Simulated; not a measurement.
# C20H12S5 at 9 levels of theory: results, times and hardware

C20H12S5 (SMILES c1csc(-c2ccc(-c3ccc(-c4ccc(-c5cccs5)s4)s3)s2)c1) has 37 atoms, and is taken here as neutral and with spin multiplicity 1. A run at the RPA@PBE/def2-SVP level (430 basis functions) needed 18 s, on one NVIDIA H100 GPU and 2 threads of an AMD EPYC 7R13 (Zen 3), building on an earlier run. Every run below took under a minute.

Neighbour distances: C–S 1.73 to 1.75 Å, C–C 1.38 to 1.45 Å, C–H 1.10 Å. Single points, run with an electronic-structure code. Settings: no search from other starts. Hardware for each run: one NVIDIA H100 GPU and 2 threads of an AMD EPYC 7R13 (Zen 3).

| Method | Basis | Energy (hartree) | Correlation energy (hartree) | HOMO–LUMO gap (eV) | Dipole (D) | Wall time | Notes |
| --- | --- | --- | --- | --- | --- | --- | --- |
| PBE-D4 | def2-TZVP (877 functions) | −2758.89933 | – | 1.64 | 0.41 | 23 s | density fitting; started from an earlier run; also forces |
| r²SCAN-D4 | def2-TZVP (877 functions) | −2760.09999 | – | 1.77 | 0.48 | 31 s | density fitting; started from an earlier run; also forces |
| HF | def2-TZVP (877 functions) | −2752.23701 | – | – | – | 9.0 s | density fitting |
| B3LYP-D4 | def2-TZVP (877 functions) | −2760.80357 | – | 2.63 | – | 25 s | density fitting; started from an earlier run |
| CAM-B3LYP-D4 | def2-TZVP (877 functions) | −2760.27292 | – | 4.78 | – | 30 s | density fitting; started from an earlier run |
| PBE0-D4 | def2-TZVP (877 functions) | −2759.08720 | – | 2.91 | – | 16 s | density fitting; started from an earlier run |
| B2PLYP | def2-TZVP (877 functions) | −2759.32263 | – | – | – | 29 s | 45 frozen orbitals; density fitting; started from an earlier run |
| MP2 | def2-SVP (430 functions) | −2753.99493 | −3.28075 | – | – | 23 s | 45 frozen orbitals; started from an earlier run |
| RPA@PBE | def2-SVP (430 functions) | −2755.55709 | −5.03430 | – | – | 18 s | 45 frozen orbitals; started from an earlier run |

No ratio to PBE-D4/def2-TZVP is drawn for the higher levels, because of different settings or a start from an earlier run.

The RPA@PBE/def2-SVP run was launched with `dft run in.yaml --threads 2 --pin off --events-out ev --progress --plain --max-ram 32768MiB --backend cuda --devices 0, --max-vram 18GiB`.

Times are wall-clock times, each measured once on a host shared with other jobs, which makes it rough. Other jobs may have used the GPU too. The times of the program are those of a development build of December 2026. The results hold for the settings shown, and need not be converged.
